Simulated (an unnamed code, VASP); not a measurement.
# Timings for FeAu3: PBE and r²SCAN

The system is a crystal of composition FeAu3. A relaxation of cell and atoms at the r²SCAN level (4 atoms, 10×10×10 k mesh) finished in 7.4 min in the unnamed code, on 1 thread of a virtual AMD Turin (Zen 5).

Starting cell: 4 atoms, space group Pm-3m, edges of 4.011 Å, angles of 90°, 16.13 Å³ per atom. Relaxation of cell and atoms, run with the unnamed code. Further output: populations. Settings: plane waves to 500 eV with PAW; a 10×10×10 k mesh; spin-polarised. r²SCAN took 7.4 min on 1 thread of a virtual AMD Turin (Zen 5). Result: relaxed volume 16.56 Å³/atom, no gap, net moment 3.23 μB.

Another cell: 4 atoms, space group Pm-3m, edges of 4.072 Å, angles of 90°, 16.87 Å³ per atom. Single point with populations and fields on a grid, computed with VASP 6.6.1. Settings: plane waves to 600 eV with PAW (Au, Fe); a 4×4×4 k mesh; spin-polarised; PBE. Result: no gap, pressure 0.1 GPa, net moment 3.17 μB.

The r²SCAN run was launched with `dft run input.yaml --threads 1 --pin off --max-ram 2560MiB --backend cpu --events-out ev --progress --plain --runs-dir out`.

Each time is the wall time of a single run on a shared host, where other jobs can slow it. The times of the unnamed code are those of a development build of December 2026. With spin, its times can include a search for a lower state. Some runs may not have reached the lowest state. The results hold for the settings shown, and need not be converged.
